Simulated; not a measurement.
# The cost of calculations on CH2ClNSSi

CH2ClNSSi has 7 atoms, and is taken here with a charge of −1 and with spin multiplicity 2. A run at the RPA@HF/aug-pcseg-2 level (288 basis functions) finished in 2.0 min, on 2 threads of an Arm Neoverse V1.

Neighbour distances include: Si–Cl 2.03 Å, Si–S 2.10 Å, Si–N 1.76 Å, Si–C 1.75 Å. Single point, run with an electronic-structure code. Settings: aug-pcseg-2 (288 functions); unrestricted; density fitting. RPA@HF (17 frozen orbitals) took 2.0 min on 2 threads of an Arm Neoverse V1. Result: energy −1240.46401 hartree, correlation energy −0.94422 hartree.

Another geometry was used too. Neighbour distances include: Si–Cl 2.39 Å, Si–S 1.88 Å, Si–N 1.44 Å, Si–C 1.67 Å. The geometry need not be a minimum. Single point with forces, run with an electronic-structure code. Settings: aug-pcseg-2 (288 functions); unrestricted. revPBE-D3(BJ) took 75 s on 2 threads of an Arm Neoverse V1. Result: energy −1241.71339 hartree.

The RPA@HF run was launched with `dft run in.yaml --threads 2 --pin off --events-out ev --progress --plain --max-ram 4352MiB`.

Each time is the wall time of a single run on a shared host, where other jobs can slow it. The times of the program are those of a development build of December 2026. Unless noted, its times include a search for a lower state from other starts. The results hold for the settings shown, and need not be converged.
